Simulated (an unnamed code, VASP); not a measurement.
# Timings for AcN: PBE, HSE06 and more

The system is a crystal of composition AcN. A run at the HSE06 level (2 atoms, 6×6×6 k mesh) needed 17 min in VASP, with 1 MPI rank on an Intel Xeon.

Cell: 2 atoms, space group F-43m, edges of 4.131 Å, angles of 60°, 24.92 Å³ per atom. Single points, run with VASP 6.6.1. Settings: a 6×6×6 k mesh; no spin polarisation. Hardware for each run: 1 MPI rank on an Intel Xeon.

| Method | Basis | Gap (eV) | Pressure (GPa) | Wall time |
| --- | --- | --- | --- | --- |
| PBE | PAW (Ac, N), 600 eV | 0.21 | −0.2 | 18 s |
| HSE06 | PAW (Ac, N), 520 eV | 1.04 | −1.2 | 17 min |

No ratio is drawn from the two times, since the runs differ in settings. The time of HSE06 includes a first step with PBE, which took 8.5 s.

Another cell: 2 atoms, space group F-43m, edges of 4.130 Å, angles of 60°, 24.90 Å³ per atom. Single points with forces, stress and populations, run with the unnamed code. Settings: plane waves to 600 eV with PAW; a 10×10×10 k mesh; no spin polarisation. Each run used 2 threads of an Intel Xeon 6975P-C (Granite Rapids).

| Method | Gap (eV) | Pressure (GPa) | Notes |
| --- | --- | --- | --- |
| LDA | 0.07 | −4.5 |  |
| r²SCAN | 0.52 | −0.4 | also fields on a grid |

The gap is 0.45 eV wider with r²SCAN than with LDA.

Each step of the HSE06 run was launched with `mpirun -np 1 vasp_std > vasp.out`.

Each time is the wall time of a single run on a host shared with other jobs, which makes it rough. Gaps are read on the k mesh, which can miss the band edges. Results belong to these settings; their convergence is not shown here.
